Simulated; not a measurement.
# How long does r²SCAN take for MnRu2Sb?

The system is a crystal of composition MnRu2Sb. A relaxation of cell and atoms at the r²SCAN level (4 atoms, 14×14×14 k mesh) finished in 2.9 min, on 1 thread of an Intel Xeon Platinum 8559C (Emerald Rapids). Every run below took under five minutes.

Starting cell: 4 atoms, space group Fm-3m, edges of 4.390 Å, angles of 60°, 14.95 Å³ per atom. Relaxations of cell and atoms, run with an electronic-structure code. Further output: populations. Settings: a 14×14×14 k mesh; spin-polarised.
- PBE (plane waves to 420 eV with PAW): 2.1 min on 1 thread of an Intel Xeon Platinum 8259CL (Cascade Lake); relaxed volume 15.17 Å³/atom, no gap, net moment 4.03 μB
- r²SCAN (plane waves to 500 eV with PAW): 2.9 min on 1 thread of an Intel Xeon Platinum 8559C (Emerald Rapids); relaxed volume 14.93 Å³/atom, no gap, net moment 4.09 μB

No cost ratio is given, since the runs differ in hardware and settings.

The r²SCAN run was launched with `dft run input.yaml --threads 1 --pin off --max-ram 2560MiB --backend cpu --events-out ev --progress --plain --runs-dir out`.

Each time is the wall time of a single run on a shared host, where other jobs can slow it. The times of the program are those of a development build of December 2026. With spin, its times can include a search for a lower state. Some runs may not have reached the lowest state. Results belong to these settings; their convergence is not shown here.
